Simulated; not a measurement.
# How long does CCSD(T) take for CHGaSi2?

CHGaSi2 has 5 atoms, and is taken here as neutral and with spin multiplicity 1. A run at the CCSD(T)/def2-TZVP level (159 basis functions) needed 13 s, on 2 threads of an Intel Xeon 6975P-C (Granite Rapids). Every run below took under a minute.

Neighbour distances include: Ga–Si 2.57 Å, Ga–C 2.42 Å, Si–Si 2.36 Å, Si–C 1.81 to 1.84 Å. Single points, computed with an electronic-structure code. Hardware for each run: 2 threads of an Intel Xeon 6975P-C (Granite Rapids).

| Method | Basis | Energy (hartree) | Correlation energy (hartree) | HOMO–LUMO gap (eV) | Dipole (D) | Wall time | Notes |
| --- | --- | --- | --- | --- | --- | --- | --- |
| PBE0 | def2-TZVPD (186 functions) | −2541.96495 | – | 3.30 | 1.78 | 3.6 s | also forces |
| CCSD(T) | def2-TZVP (159 functions) | −2540.12816 | −0.62542 | – | – | 13 s | 20 frozen orbitals |

No ratio is drawn from the two times, since the runs differ in settings.

Another geometry was used too. Neighbour distances include: Ga–Si 2.61 Å, Ga–C 2.20 Å, Si–Si 2.33 Å, Si–C 1.86 to 1.94 Å. Single point, computed with an electronic-structure code. Settings: def2-SVP (87 functions); no search from other starts. r²SCAN-D4 took 0.74 s on 2 threads of an Intel Xeon 6975P-C (Granite Rapids). Result: energy −2541.90422 hartree, HOMO–LUMO gap 1.05 eV.

The CCSD(T)/def2-TZVP run was launched with `dft run input.yaml --threads 2 --pin off --max-ram 4350MiB --events-out events.jsonl --progress --plain --runs-dir runs`.

Each time is the wall time of a single run on a shared host, where other jobs can slow it. The program was a development build of December 2026, and later builds may differ in speed. Unless noted, its times include a search for a lower state from other starts. Results belong to these settings; their convergence is not shown here.
